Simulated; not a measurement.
# Timings for HfO3: PBE, PBE0 and more

HfO3 has 4 atoms, and is taken here as neutral and with spin multiplicity 3, which need not be its ground state. A run at the PBE0-D4/def2-TZVPD level (163 basis functions) needed 10 s, on 4 threads of an Arm Neoverse V2. Every run below took under a minute.

Neighbour distances: Hf–O 1.88 to 1.91 Å. Single points, computed with an electronic-structure code. Settings: def2-TZVPD (163 functions); unrestricted; no search from other starts; core potential. Each run used 4 threads of an Arm Neoverse V2.

| Method | Energy (hartree) | Wall time | Notes |
| --- | --- | --- | --- |
| PBE-D4 | −273.56854 | 5.5 s | started from an earlier run |
| r²SCAN-D4 | −273.68041 | 13 s | started from an earlier run |
| PBE0-D4 | −273.49539 | 10 s |  |

No ratio to PBE-D4 is drawn for r²SCAN-D4 or PBE0-D4, because of different settings or a start from an earlier run.

The PBE0-D4 run was launched with `dft run in.yaml --threads 4 --pin off --events-out ev --progress --plain --max-ram 3916MiB`.

Each time is the wall time of a single run on a shared host, where other jobs can slow it. The program was a development build of December 2026, and later builds may differ in speed. Results belong to these settings; their convergence is not shown here.
